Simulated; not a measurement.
# C4H6F3N: results and run times by method

C4H6F3N (SMILES NC1(C(F)(F)F)CC1) has 14 atoms, and is taken here as neutral and with spin multiplicity 1. A run at the CCSD(T)/def2-SVP level (142 basis functions) took 1.7 min, on 2 threads of an AMD EPYC 7R43 (Zen 3). Every run below took under five minutes.

Neighbour distances include: C–F 1.35 Å, C–N 1.43 Å, C–C 1.50 Å, N–H 1.02 Å. Single points, run with an electronic-structure code. Hardware for each run: 2 threads of an AMD EPYC 7R43 (Zen 3).
- MP2 (def2-TZVPP, 332 functions; 8 frozen orbitals): 21 s; energy −509.54065 hartree, correlation energy −1.61300 hartree
- CCSD(T) (def2-SVP, 142 functions; 8 frozen orbitals): 1.7 min; energy −508.66443 hartree, correlation energy −1.34299 hartree

No ratio is drawn from the two times, since the runs differ in settings.

Another geometry was used too. Neighbour distances include: C–F 1.34 to 1.35 Å, C–N 1.43 Å, C–C 1.50 to 1.52 Å, N–H 1.01 Å. Single point, run with an electronic-structure code. Settings: def2-SVP (142 functions); no search from other starts. r²SCAN-D4 took 5.1 s on 2 threads of an AMD EPYC 7R43 (Zen 3). Result: energy −509.67646 hartree, HOMO–LUMO gap 8.01 eV.

The CCSD(T)/def2-SVP run was launched with `dft run input.yaml --threads 2 --pin off --max-ram 5220MiB --events-out events.jsonl --progress --plain --runs-dir runs`.

Each time is the wall time of a single run on a shared host, where other jobs can slow it. The times of the program are those of a development build of December 2026. Unless noted, its times include a search for a lower state from other starts. The results hold for the settings shown, and need not be converged.
